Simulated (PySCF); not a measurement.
The cost of calculations on C6H11O4

C6H11O4 (SMILES C=CCOC([O-])(O)C(C)O) has 21 atoms, and is taken here with a charge of −1 and with spin multiplicity 1. A run at the BHandHLYP/ma-def2-SVP level (235 basis functions) needed 18 s in PySCF, on 1 thread of an Arm Neoverse V1.

Neighbour distances: C–O 1.30 to 1.47 Å, C–C 1.34 to 1.56 Å, O–H 0.96 to 0.99 Å, C–H 1.09 to 1.11 Å. Single points, computed with PySCF 2.14.0 (with in-house routines). Settings: density fitting. Each one ran with 1 thread of an Arm Neoverse V1.

Method        Basis                        Energy (hartree)  HOMO–LUMO gap (eV)  Wall time  Notes
LDA           6-311+G** (286 functions)    −532.14275        4.34                30 s       continuum solvent, acetone
BHandHLYP     ma-def2-SVP (235 functions)  −535.58425        8.95                18 s       continuum solvent, dimethylsulfoxide
ωB97X-D3(BJ)  ma-def2-SVP (235 functions)  −535.98491        8.96                25 s

No ratio to LDA/6-311+G** is drawn for BHandHLYP/ma-def2-SVP or ωB97X-D3(BJ)/ma-def2-SVP, since the runs differ in settings.

Each time is the wall time of a single run on a shared host, where other jobs can slow it. Results belong to these settings; their convergence is not shown here.
